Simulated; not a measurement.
# CH2LiSi: results and run times by method

CH2LiSi has 5 atoms, and is taken here with a charge of +1 and with spin multiplicity 1. A run at the CCSD(T)/def2-TZVPP level (120 basis functions) finished in 2.1 s, on 1 thread of an AMD EPYC 9R45 (Zen 5). Every run below took under ten seconds.

Neighbour distances: Si–C 1.74 Å, Li–C 2.16 Å, C–H 1.10 Å. Single points, computed with an electronic-structure code. Hardware for each run: 1 thread of an AMD EPYC 9R45 (Zen 5).
- PBE0 (def2-TZVPD, 115 functions; also forces): 0.94 s; energy −335.86900 hartree, HOMO–LUMO gap 4.81 eV
- CCSD(T) (def2-TZVPP, 120 functions; 6 frozen orbitals): 2.1 s; energy −335.51467 hartree, correlation energy −0.33379 hartree

No cost ratio is given, since the runs differ in settings.

The CCSD(T)/def2-TZVPP run was launched with `dft run input.yaml --threads 1 --pin off --max-ram 2610MiB --events-out events.jsonl --progress --plain --runs-dir runs`.

Times are wall-clock times, each measured once on a shared host, where other jobs can slow it. The times of the program are those of a development build of December 2026. Unless noted, its times include a search for a lower state from other starts. Results belong to these settings; their convergence is not shown here.
